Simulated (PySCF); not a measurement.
C5H12O2Si at 2 levels of theory: results, times and hardware

C5H12O2Si (SMILES CCO[SiH]1CCCO1) has 20 atoms, and is taken here as neutral and with spin multiplicity 1. An NMR calculation at the PBE0/pcSseg-1 level (203 basis functions) took 41 s in PySCF, on 1 thread of an Arm Neoverse V1. Every run below took under a minute.

Neighbour distances include: Si–O 1.66 to 1.68 Å, Si–C 1.87 Å, C–O 1.41 to 1.42 Å, C–C 1.51 to 1.54 Å. NMR calculations, run with PySCF 2.14.0 (with in-house routines). Settings: pcSseg-1 (203 functions); density fitting. Each run used 1 thread of an Arm Neoverse V1.

Method     Mean C shielding (ppm)  Mean H shielding (ppm)  HOMO–LUMO gap (eV)  Wall time  Notes
CAM-B3LYP  144.5                   28.97                   11.50               42 s
PBE0       146.6                   28.89                   9.18                41 s       also field gradients and fields on a grid

No cost ratio is given, since the runs differ in settings.

Times are wall-clock times, each measured once on a host shared with other jobs, which makes it rough. Results belong to these settings; their convergence is not shown here.
